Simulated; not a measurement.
# C15H7N5S5: results and run times by method

C15H7N5S5 (SMILES c1csc(-c2cnc(-c3cnc(-c4cnc(-c5cncs5)s4)s3)s2)n1) has 32 atoms, and is taken here as neutral and with spin multiplicity 3, which need not be its ground state. A run at the PBE0-D4/def2-TZVP level (847 basis functions) finished in 11 s, on one NVIDIA H100 GPU and 2 threads of an AMD EPYC 7R13 (Zen 3). Every run below took under a minute.

Neighbour distances: C–S 1.72 to 1.76 Å, C–N 1.30 to 1.36 Å, C–C 1.38 to 1.44 Å, C–H 1.09 Å. Single points, computed with an electronic-structure code. Settings: def2-TZVP (847 functions); unrestricted; no search from other starts; density fitting. Each one ran with one NVIDIA H100 GPU and 2 threads of an AMD EPYC 7R13 (Zen 3).

| Method | Energy (hartree) | Wall time | Notes |
| --- | --- | --- | --- |
| PBE-D4 | −2839.07634 | 7.0 s | started from an earlier run |
| PBE0-D4 | −2839.21646 | 11 s |  |

No cost ratio is given, since the runs differ in settings.

The PBE0-D4 run was launched with `dft run in.yaml --threads 2 --pin off --events-out ev --progress --plain --max-ram 22528MiB --backend cuda --devices 0, --max-vram 18GiB`.

Each time is the wall time of a single run on a host shared with other jobs, which makes it rough. Other jobs may have used the GPU too. The times of the program are those of a development build of December 2026. The results hold for the settings shown, and need not be converged.
